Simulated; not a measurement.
# The cost of calculations on Ba16Ti16CuO48

The system is a supercell of composition Ba16Ti16CuO48 with a charge of +1 per cell. A run at the HSE06 level (81 atoms, 1×1×1 k mesh) finished in 3.3 min, on 8 threads of an Arm Neoverse V1. Every run below took under five minutes.

Cell: 81 atoms, edges of 11.587, 11.587 and 11.270 Å, angles of 60.9°, 60.9° and 58.2°, 13.19 Å³ per atom. Single points with forces, computed with an electronic-structure code. Settings: no spin polarisation. Each one ran with 8 threads of an Arm Neoverse V1.
- PBE (plane waves to 420 eV with PAW (an earlier set); 1×1×1 shifted mesh): 20 s; gap 0.79 eV, largest force 0.109 eV/Å
- r²SCAN (plane waves to 500 eV with PAW (an earlier set); 1×1×1 mesh): 24 s; gap 0.87 eV, largest force 0.247 eV/Å
- HSE06 (plane waves to 420 eV with PAW (an earlier set); 1×1×1 mesh): 3.3 min; gap 2.28 eV, largest force 0.533 eV/Å

No ratio to PBE is drawn for r²SCAN or HSE06, since the runs differ in settings.

The HSE06 run was launched with `dft run input.yaml --threads 8 --pin off --max-ram 19783MiB --backend cpu --events-out ev --progress --plain --runs-dir out`.

Each time is the wall time of a single run on a shared host, where other jobs can slow it. The program was a development build of December 2026, and later builds may differ in speed. Gaps lie between the cell's highest filled and lowest empty level on the k mesh. The results hold for the settings shown, and need not be converged.
